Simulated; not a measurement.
# How long does r²SCAN take for LaCoSi3?

The system is a crystal of composition LaCoSi3. A relaxation of cell and atoms at the r²SCAN level (5 atoms, 10×10×10 k mesh) finished in 39 s, on 8 threads of an Arm Neoverse V2. Every run below took under a minute.

Starting cell: 5 atoms, space group I4mm, edges of 5.667 Å, angles of 136.7°, 136.7° and 62.8°, 16.89 Å³ per atom. Relaxations of cell and atoms, run with an electronic-structure code. Settings: a 10×10×10 k mesh; no spin polarisation. Each one ran with 8 threads of an Arm Neoverse V2.

| Method | Basis | Relaxed volume (Å³/atom) | Gap (eV) | Wall time | Notes |
| --- | --- | --- | --- | --- | --- |
| PBE | PAW, 420 eV | 16.91 | none | 19 s |  |
| PBEsol | PAW, 420 eV | 16.37 | none | 23 s |  |
| r²SCAN | PAW, 500 eV | 16.75 | none | 39 s | also fields on a grid |

No ratio to PBE is drawn for r²SCAN, since the runs differ in settings.

The r²SCAN run was launched with `dft run input.yaml --threads 8 --pin off --max-ram 14336MiB --backend cpu --events-out ev --progress --plain --runs-dir out`.

Times are wall-clock times, each measured once on a host shared with other jobs, which makes it rough. The program was a development build of December 2026, and later builds may differ in speed. Results belong to these settings; their convergence is not shown here.
